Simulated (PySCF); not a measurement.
# Timings for C4H11BN2: HCTH407 and PBE0

C4H11BN2 (SMILES C=C(C)CB(N)N) has 18 atoms, and is taken here as neutral and with spin multiplicity 1. A TDDFT calculation at the PBE0/def2-SVPD level (228 basis functions) needed 35 s in PySCF, on 1 thread of an Arm Neoverse V2. Every run below took under a minute.

Neighbour distances include: C–C 1.32 to 1.50 Å, B–N 1.40 Å, B–C 1.61 Å, N–H 1.00 Å. TDDFT calculations with polarisability, computed with PySCF 2.14.0 (with in-house routines). Settings: density fitting. Each one ran with 1 thread of an Arm Neoverse V2.

| Method | Basis | Lowest singlet excitation (eV) | HOMO–LUMO gap (eV) | Wall time | Notes |
| --- | --- | --- | --- | --- | --- |
| HCTH407 | aug-cc-pVDZ (260 functions) | 4.73 | 4.73 | 45 s | 3 singlets and 2 triplets |
| PBE0 | def2-SVPD (228 functions) | 5.96 | 7.04 | 35 s | 6 singlets and 2 triplets; also fields on a grid |

No cost ratio is given, since the runs differ in settings.

Times are wall-clock times, each measured once on a shared host, where other jobs can slow it. The results hold for the settings shown, and need not be converged.
